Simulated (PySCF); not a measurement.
# What PBE0 and B3LYP cost for C6H7N3O

C6H7N3O (SMILES C#CCn1ncc(OC)n1) has 17 atoms, and is taken here as neutral and with spin multiplicity 1. An NMR calculation at the B3LYP/pcSseg-1 level (205 basis functions) needed 31 s in PySCF, on 1 thread of an Arm Neoverse V1. Every run below took under a minute.

Neighbour distances include: N–N 1.31 to 1.33 Å, C–O 1.33 to 1.41 Å, C–N 1.32 to 1.44 Å, C–C 1.21 to 1.46 Å. NMR calculations, run with PySCF 2.14.0 (with in-house routines). Settings: pcSseg-1 (205 functions); density fitting. Each one ran with 1 thread of an Arm Neoverse V1.
- B3LYP: 31 s; mean C shielding 87.1 ppm, mean H shielding 27.09 ppm, HOMO–LUMO gap 6.19 eV
- PBE0 (continuum solvent, chloroform; also field gradients): 34 s; mean C shielding 91.9 ppm, mean H shielding 26.75 ppm, HOMO–LUMO gap 6.61 eV

No cost ratio is given, since the runs differ in settings.

Times are wall-clock times, each measured once on a host shared with other jobs, which makes it rough. The results hold for the settings shown, and need not be converged.
